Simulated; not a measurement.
# Timings for CH4AlFSi: LDA, CCSD(T) and more

CH4AlFSi (SMILES [F][Al]1[CH2][SiH2]1) has 8 atoms, and is taken here as neutral and with spin multiplicity 1. A run at the CCSD(T)/def2-TZVPP level (202 basis functions) needed 18 s, on 2 threads of an Intel Xeon 6975P-C (Granite Rapids). Every run below took under a minute.

Neighbour distances include: Al–Si 2.31 Å, Al–F 1.64 Å, Si–C 1.95 Å, Al–C 1.93 Å. Single points, run with an electronic-structure code. Hardware for each run: 2 threads of an Intel Xeon 6975P-C (Granite Rapids).

| Method | Basis | Energy (hartree) | Correlation energy (hartree) | HOMO–LUMO gap (eV) | Dipole (D) | Wall time | Notes |
| --- | --- | --- | --- | --- | --- | --- | --- |
| LDA | def2-TZVPP (202 functions) | −669.14898 | – | 3.01 | – | 0.80 s |  |
| revPBE-D4 | def2-TZVPP (202 functions) | −672.23389 | – | 3.15 | – | 1.2 s |  |
| B97M-V | def2-TZVPP (202 functions) | −672.21273 | – | 3.41 | – | 4.4 s |  |
| r²SCAN-D4 | def2-TZVPP (202 functions) | −672.26049 | – | 3.51 | 0.88 | 2.5 s | also forces |
| HSE06-D4 | def2-TZVPP (202 functions) | −671.98116 | – | 4.12 | – | 1.9 s |  |
| PBE0-D4 | def2-TZVPP (202 functions) | −672.00064 | – | 4.89 | – | 1.6 s |  |
| r²SCANh-D4 | def2-TZVPP (202 functions) | −672.24948 | – | 4.15 | – | 2.6 s |  |
| B2PLYP | def2-TZVPP (202 functions) | −672.04935 | – | – | – | 3.0 s | 12 frozen orbitals |
| MP2 | def2-QZVPP (374 functions) | −671.27012 | −0.66656 | – | – | 11 s | 12 frozen orbitals |
| RPA@PBE | def2-TZVPP (202 functions) | −671.55760 | −1.02922 | – | – | 2.9 s | 12 frozen orbitals |
| CCSD(T) | def2-TZVPP (202 functions) | −671.25521 | −0.67401 | – | – | 18 s | 12 frozen orbitals |

On like hardware and at like settings, B2PLYP/def2-TZVPP took about 2.5 times as long as revPBE-D4/def2-TZVPP, RPA@PBE/def2-TZVPP about 2.4 times and CCSD(T)/def2-TZVPP about 15 times. No ratio to revPBE-D4/def2-TZVPP is drawn for r²SCAN-D4/def2-TZVPP or MP2/def2-QZVPP, since the runs differ in settings.

The CCSD(T)/def2-TZVPP run was launched with `dft run in.yaml --threads 2 --pin off --events-out ev --progress --plain --max-ram 4352MiB`.

Times are wall-clock times, each measured once on a host shared with other jobs, which makes it rough. The times of the program are those of a development build of December 2026. Unless noted, its times include a search for a lower state from other starts. Results belong to these settings; their convergence is not shown here.
